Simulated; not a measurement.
# The cost of calculations on C3H6CuNO

C3H6CuNO has 12 atoms, and is taken here with a charge of +1 and with spin multiplicity 2. A run at the CCSD(T)/def2-SVP level (131 basis functions) finished in 85 s, on 4 threads of an Arm Neoverse V2, building on an earlier run.

Neighbour distances include: Cu–O 1.76 Å, Cu–N 1.78 Å, C–O 1.38 Å, C–N 1.17 Å. Single points, run with an electronic-structure code. Settings: unrestricted; no search from other starts. Hardware for each run: 4 threads of an Arm Neoverse V2.

| Method | Basis | Energy (hartree) | Correlation energy (hartree) | Wall time | Notes |
| --- | --- | --- | --- | --- | --- |
| PBE-D4 | def2-TZVP (236 functions) | −1887.73963 | – | 5.5 s | started from an earlier run |
| PBE0-D4 | def2-TZVP (236 functions) | −1887.73394 | – | 22 s |  |
| CCSD(T) | def2-SVP (131 functions) | −1885.78409 | −1.08619 | 85 s | 14 frozen orbitals; started from an earlier run |

No ratio to PBE-D4/def2-TZVP is drawn for PBE0-D4/def2-TZVP or CCSD(T)/def2-SVP, since the runs differ in settings.

The CCSD(T)/def2-SVP run was launched with `dft run in.yaml --threads 4 --pin off --events-out ev --progress --plain --max-ram 4787MiB`.

Each time is the wall time of a single run on a shared host, where other jobs can slow it. The program was a development build of December 2026, and later builds may differ in speed. The results hold for the settings shown, and need not be converged.
